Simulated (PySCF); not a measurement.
# AlHCl3: results and run times by method

AlHCl3 (SMILES [Cl][AlH-]([Cl])[Cl]) has 5 atoms, and is taken here with a charge of −1 and with spin multiplicity 1. An NMR calculation at the PBE0/pcSseg-1 level (101 basis functions) took 4.1 s in PySCF, on 1 thread of an Arm Neoverse V2.

Neighbour distances: Al–Cl 2.19 to 2.20 Å, Al–H 1.59 Å. NMR calculation, computed with PySCF 2.14.0 (with in-house routines). Settings: pcSseg-1 (101 functions); density fitting. PBE0 took 4.1 s on 1 thread of an Arm Neoverse V2. Result: mean H shielding 27.25 ppm, HOMO–LUMO gap 9.31 eV.

The geometry is the same as above. Single point, run with PySCF 2.14.0 (with in-house routines). Settings: ma-def2-TZVP (170 functions); density fitting; continuum solvent, dichloromethane. ωB97X-D3(BJ) took 4.2 s on 1 thread of an Arm Neoverse V2. Result: energy −1624.10909 hartree, HOMO–LUMO gap 11.53 eV.

Each time is the wall time of a single run on a shared host, where other jobs can slow it. The results hold for the settings shown, and need not be converged.
